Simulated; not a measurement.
# InSi53O108: results and run times by method

The system is a supercell of composition InSi53O108. A run at the HSE06 level (162 atoms, 1×1×1 shifted k mesh) finished in 7.7 min, on one NVIDIA GB300 GPU and 8 threads of an Arm Neoverse V2.

Cell: 162 atoms, edges of 14.852, 14.852 and 10.886 Å, angles of 90°, 90° and 120°, 12.84 Å³ per atom. Single point with forces, populations and analysis of states, run with an electronic-structure code. Settings: plane waves to 420 eV with PAW; a 1×1×1 shifted k mesh; spin-polarised; symmetry off. HSE06 took 7.7 min on one NVIDIA GB300 GPU and 8 threads of an Arm Neoverse V2. Result: gap 0.35 eV, largest force 0.638 eV/Å, net moment 1.00 μB.

The forces show that the atoms are well away from equilibrium.

Starting cell: 162 atoms, edges of 14.852, 14.852 and 10.886 Å, angles of 90°, 90° and 120°, 12.84 Å³ per atom. Its atoms' positions may differ from those above. Relaxation of the atoms, run with an electronic-structure code. Further output: populations. Settings: plane waves to 420 eV with PAW; a 1×1×1 shifted k mesh; spin-polarised; symmetry off. PBEsol took 46 s on one NVIDIA GB300 GPU and 8 threads of an Arm Neoverse V2. Result: no gap, net moment 1.00 μB.

The HSE06 run was launched with `dft run in.yaml --threads 8 --pin off --max-ram 118750MiB --runs-dir r --events-out ev --progress --plain --backend cuda --devices 0,`.

Times are wall-clock times, each measured once on a shared host, where other jobs can slow it. Other jobs may have used the GPU too. The times of the program are those of a development build of December 2026. With spin, its times can include a search for a lower state. Gaps lie between the cell's highest filled and lowest empty level on the k mesh. The 1×1×1 mesh is coarse, and a denser one would cost more. The results hold for the settings shown, and need not be converged.
